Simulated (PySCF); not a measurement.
# Timings for C3H9NO2Si: KT3 and PBE0

C3H9NO2Si (SMILES CN[SiH2]OC(C)=O) has 16 atoms, and is taken here as neutral and with spin multiplicity 1. An NMR calculation at the PBE0/pcSseg-1 level (171 basis functions) finished in 61 s in PySCF, on 1 thread of an Intel Xeon at 2.5 GHz. Every run below took under five minutes.

Neighbour distances include: Si–O 1.73 Å, Si–N 1.71 Å, C–O 1.21 to 1.33 Å, C–N 1.44 Å. NMR calculations, run with PySCF 2.14.0 (with in-house routines). Settings: pcSseg-1 (171 functions); density fitting. Each run used 1 thread of an Intel Xeon at 2.5 GHz.

| Method | Mean C shielding (ppm) | Mean H shielding (ppm) | HOMO–LUMO gap (eV) | Wall time | Notes |
| --- | --- | --- | --- | --- | --- |
| KT3 | 109.4 | 28.61 | 5.11 | 80 s |  |
| PBE0 | 107.0 | 28.56 | 7.46 | 61 s | also field gradients |

No cost ratio is given, since the runs differ in settings.

Each time is the wall time of a single run on a host shared with other jobs, which makes it rough. The results hold for the settings shown, and need not be converged.
